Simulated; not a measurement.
# CH2O2Zn: results and run times by method

CH2O2Zn has 6 atoms, and is taken here as neutral and with spin multiplicity 1. A run at the CCSD(T)/def2-QZVPP level (331 basis functions) needed 12 s, on one NVIDIA H100 GPU and 2 threads of an AMD EPYC 7R13 (Zen 3).

Neighbour distances: Zn–O 1.86 Å, Zn–C 2.25 Å, C–O 1.42 Å, C–H 1.10 Å. Single points, run with an electronic-structure code.

| Method | Basis | Energy (hartree) | Correlation energy (hartree) | HOMO–LUMO gap (eV) | Dipole (D) | Wall time | Hardware | Notes |
| --- | --- | --- | --- | --- | --- | --- | --- | --- |
| BLYP-D4 | def2-TZVPP (185 functions) | −1969.23353 | – | 0.80 | – | 5.5 s | 2 threads, AMD EPYC 7R13 (Zen 3) |  |
| revPBE-D4 | def2-TZVPP (185 functions) | −1969.00778 | – | 0.86 | – | 5.0 s | 2 threads, AMD EPYC 7R13 (Zen 3) |  |
| B97M-V | def2-TZVPP (185 functions) | −1968.76573 | – | 1.08 | – | 9.5 s | 2 threads, AMD EPYC 7R13 (Zen 3) |  |
| r²SCAN-D4 | def2-TZVPP (185 functions) | −1969.06121 | – | 1.19 | 4.28 | 6.0 s | 2 threads, AMD EPYC 7R13 (Zen 3) | also forces |
| HSE06-D4 | def2-TZVPP (185 functions) | −1968.70479 | – | 2.12 | – | 2.9 s | 2 threads, AMD EPYC 7R13 (Zen 3) |  |
| PBE0-D4 | def2-TZVPP (185 functions) | −1968.71475 | – | 2.90 | – | 2.7 s | 2 threads, AMD EPYC 7R13 (Zen 3) |  |
| ωB97X-V | def2-TZVPP (185 functions) | −1968.93339 | – | 7.21 | – | 6.5 s | 2 threads, AMD EPYC 7R13 (Zen 3) |  |
| B2PLYP | def2-TZVPP (185 functions) | −1968.76224 | – | – | – | 4.9 s | 2 threads, AMD EPYC 7R13 (Zen 3) | 12 frozen orbitals |
| RPA@PBE | def2-TZVPP (185 functions) | −1968.09654 | −1.62080 | – | – | 8.5 s | 2 threads, AMD EPYC 7R13 (Zen 3) | 12 frozen orbitals |
| CCSD(T) | def2-TZVPP (185 functions) | −1967.70823 | −1.14674 | – | – | 6.0 s | 1 × NVIDIA H100 + 2 threads, AMD EPYC 7R13 (Zen 3) | 12 frozen orbitals |
| CCSD(T) | def2-QZVPP (331 functions) | −1967.84198 | −1.22733 | – | – | 12 s | 1 × NVIDIA H100 + 2 threads, AMD EPYC 7R13 (Zen 3) | 12 frozen orbitals |

With matching settings and hardware, B97M-V/def2-TZVPP took about 1.7 times as long as BLYP-D4/def2-TZVPP, and PBE0-D4/def2-TZVPP about 0.48 times. A ratio under one can come from fewer iterations or a quieter host. No ratio to BLYP-D4/def2-TZVPP is drawn for some of the others, because of different hardware or settings or possibly different loads on the hosts.

The CCSD(T)/def2-QZVPP run was launched with `dft run in.yaml --threads 2 --pin off --events-out ev --progress --plain --max-ram 32768MiB --backend cuda --devices 0, --max-vram 18GiB`.

Each time is the wall time of a single run on a host shared with other jobs, which makes it rough. Other jobs may have used the GPU too. The program was a development build of December 2026, and later builds may differ in speed. Unless noted, its times include a search for a lower state from other starts. Results belong to these settings; their convergence is not shown here.
